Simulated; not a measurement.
# Hf3N3 at 3 levels of theory: results, times and hardware

Hf3N3 has 6 atoms, and is taken here with a charge of +1 and with spin multiplicity 3, which need not be its ground state. A run at the PBE0-D4/def2-TZVP level (213 basis functions) finished in 14 s, on 4 threads of an Arm Neoverse V1.

Neighbour distances: Hf–Hf 2.78 to 2.92 Å, Hf–N 1.91 to 2.19 Å, N–N 1.39 Å. Single points, computed with an electronic-structure code. Settings: def2-TZVP (213 functions); unrestricted; no search from other starts; core potential. Hardware for each run: 4 threads of an Arm Neoverse V1.

| Method | Energy (hartree) | Wall time | Notes |
| --- | --- | --- | --- |
| PBE-D4 | −308.05902 | 8.5 s | started from an earlier run |
| r²SCAN-D4 | −308.12883 | 21 s | started from an earlier run |
| PBE0-D4 | −307.91883 | 14 s |  |

No ratio to PBE-D4 is drawn for r²SCAN-D4 or PBE0-D4, because of different settings or a start from an earlier run.

The PBE0-D4 run was launched with `dft run in.yaml --threads 4 --pin off --events-out ev --progress --plain --max-ram 8704MiB`.

Each time is the wall time of a single run on a shared host, where other jobs can slow it. The program was a development build of December 2026, and later builds may differ in speed. Results belong to these settings; their convergence is not shown here.
